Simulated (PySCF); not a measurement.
# The cost of calculations on C5H7FOS

C5H7FOS (SMILES O=S1C=CCCC1F) has 15 atoms, and is taken here as neutral and with spin multiplicity 1. An NMR calculation at the PBE0/pcSseg-1 level (178 basis functions) took 52 s in PySCF, on 1 thread of an Intel Xeon at 2.7 GHz. Every run below took under a minute.

Neighbour distances include: S–O 1.47 Å, C–S 1.82 to 1.88 Å, C–F 1.37 Å, C–C 1.32 to 1.53 Å. NMR calculations with field gradients, run with PySCF 2.14.0 (with in-house routines). Settings: density fitting. Each one ran with 1 thread of an Intel Xeon at 2.7 GHz.
- CAM-B3LYP (pcSseg-0, 90 functions): 18 s; mean C shielding 103.6 ppm, mean H shielding 29.17 ppm, HOMO–LUMO gap 8.30 eV
- PBE0 (pcSseg-1, 178 functions; also fields on a grid): 52 s; mean C shielding 99.5 ppm, mean H shielding 27.54 ppm, HOMO–LUMO gap 5.98 eV

No ratio is drawn from the two times, since the runs differ in settings.

Times are wall-clock times, each measured once on a host shared with other jobs, which makes it rough. The results hold for the settings shown, and need not be converged.
